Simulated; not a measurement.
# C2HBSn at 2 levels of theory: results, times and hardware

C2HBSn (SMILES C#C[B]=[Sn]) has 5 atoms, and is taken here as neutral and with spin multiplicity 3, which need not be its ground state. A run at the CCSD(T)/def2-TZVPP level (157 basis functions) took 56 s, on 1 thread of an Arm Neoverse V2. Every run below took under a minute.

Neighbour distances: B–Sn 2.15 Å, C–C 1.23 Å, B–C 1.46 Å, C–H 1.07 Å. Single point, computed with an electronic-structure code. Settings: def2-TZVPP (157 functions); unrestricted; core potential. CCSD(T) (7 frozen orbitals) took 56 s on 1 thread of an Arm Neoverse V2. Result: energy −314.98318 hartree, correlation energy −0.69950 hartree.

⟨S²⟩ of the unrestricted determinant reaches 2.25, against 2.00 for a pure spin state.

Another geometry was used too. Neighbour distances: B–Sn 2.11 Å, C–C 1.22 Å, B–C 1.45 Å, C–H 1.05 Å. Single point, run with an electronic-structure code. Settings: def2-SVP (73 functions); unrestricted; no search from other starts; core potential. r²SCAN-D4 took 3.3 s on 1 thread of an Arm Neoverse V2. Result: energy −315.77233 hartree.

The CCSD(T)/def2-TZVPP run was launched with `dft run input.yaml --threads 1 --pin off --max-ram 2610MiB --events-out events.jsonl --progress --plain --runs-dir runs`.

Each time is the wall time of a single run on a host shared with other jobs, which makes it rough. The program was a development build of December 2026, and later builds may differ in speed. Unless noted, its times include a search for a lower state from other starts. Results belong to these settings; their convergence is not shown here.
